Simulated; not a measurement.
What LDA and CCSD(T) cost for CH3BO3S

CH3BO3S (SMILES O=COB(O)S) has 9 atoms, and is taken here as neutral and with spin multiplicity 1. A run at the CCSD(T)/def2-TZVPP level (239 basis functions) finished in 2.7 min, on 4 threads of an Arm Neoverse V1. Every run below took under five minutes.

Neighbour distances include: B–S 1.81 Å, C–O 1.20 to 1.33 Å, B–O 1.34 to 1.41 Å, S–H 1.34 Å. Single points, computed with an electronic-structure code. Each run used 4 threads of an Arm Neoverse V1.

Method      Basis                       Energy (hartree)  Correlation energy (hartree)  HOMO–LUMO gap (eV)  Dipole (D)  Wall time  Notes
LDA         def2-TZVPP (239 functions)  −685.30833        –                             4.26                –           1.2 s
BLYP-D4     def2-TZVPP (239 functions)  −688.86280        –                             4.36                –           2.0 s
B97M-V      def2-TZVPP (239 functions)  −688.74701        –                             5.18                –           7.0 s
r²SCAN-D4   def2-TZVPP (239 functions)  −688.73308        –                             4.97                0.91        4.5 s      also forces
HSE06-D4    def2-TZVPP (239 functions)  −688.42976        –                             5.97                –           3.0 s
PBE0-D4     def2-TZVPP (239 functions)  −688.45096        –                             6.76                –           2.8 s
r²SCAN0-D4  def2-TZVPP (239 functions)  −688.68526        –                             7.11                –           4.8 s
PBE-QIDH    def2-TZVPP (239 functions)  −688.31761        –                             –                   –           5.5 s      10 frozen orbitals
MP2         def2-QZVPP (445 functions)  −687.93896        −1.21045                      –                   –           19 s       10 frozen orbitals
RPA@PBE     def2-TZVPP (239 functions)  −688.37732        −1.74951                      –                   –           5.5 s      10 frozen orbitals
CCSD(T)     def2-TZVPP (239 functions)  −687.89863        −1.19436                      –                   –           2.7 min    10 frozen orbitals

With matching settings and hardware, PBE-QIDH/def2-TZVPP took about 4.6 times as long as LDA/def2-TZVPP, RPA@PBE/def2-TZVPP about 4.6 times and CCSD(T)/def2-TZVPP about 140 times. No ratio to LDA/def2-TZVPP is drawn for r²SCAN-D4/def2-TZVPP or MP2/def2-QZVPP, since the runs differ in settings.

The CCSD(T)/def2-TZVPP run was launched with:
    dft run in.yaml --threads 4 --pin off --events-out ev --progress --plain --max-ram 10444MiB

Times are wall-clock times, each measured once on a shared host, where other jobs can slow it. The program was a development build of December 2026, and later builds may differ in speed. Unless noted, its times include a search for a lower state from other starts. Results belong to these settings; their convergence is not shown here.
